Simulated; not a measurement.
# How long does CCSD(T) take for C3H4N?

C3H4N has 8 atoms, and is taken here with a charge of +1 and with spin multiplicity 1. A run at the CCSD(T)/def2-TZVPP level (180 basis functions) finished in 41 s, on 2 threads of an Arm Neoverse V2. Every run below took under a minute.

Neighbour distances: C–N 1.20 to 1.26 Å, C–C 1.30 Å, C–H 1.09 Å. Single points, run with an electronic-structure code. Settings: def2-TZVPP (180 functions). Hardware for each run: 2 threads of an Arm Neoverse V2.

| Method | Energy (hartree) | Correlation energy (hartree) | HOMO–LUMO gap (eV) | Wall time | Notes |
| --- | --- | --- | --- | --- | --- |
| PBE-D4 | −170.97601 | – | – | 1.6 s |  |
| r²SCAN-D4 | −171.08429 | – | – | 3.0 s |  |
| B3LYP-D4 | −171.19777 | – | – | 2.2 s |  |
| PBE0-D4 | −170.97757 | – | 5.56 | 2.2 s |  |
| ωB97M-V | −171.10723 | – | – | 6.5 s |  |
| CCSD(T) | −170.81298 | −0.70077 | – | 41 s | 4 frozen orbitals |

On like hardware and at like settings, r²SCAN-D4 took about 1.9 times as long as PBE-D4, ωB97M-V about 4.0 times and CCSD(T) about 25 times.

The CCSD(T) run was launched with `dft run in.yaml --threads 2 --pin off --events-out ev --progress --plain --max-ram 4352MiB`.

Each time is the wall time of a single run on a shared host, where other jobs can slow it. The program was a development build of December 2026, and later builds may differ in speed. Unless noted, its times include a search for a lower state from other starts. Results belong to these settings; their convergence is not shown here.
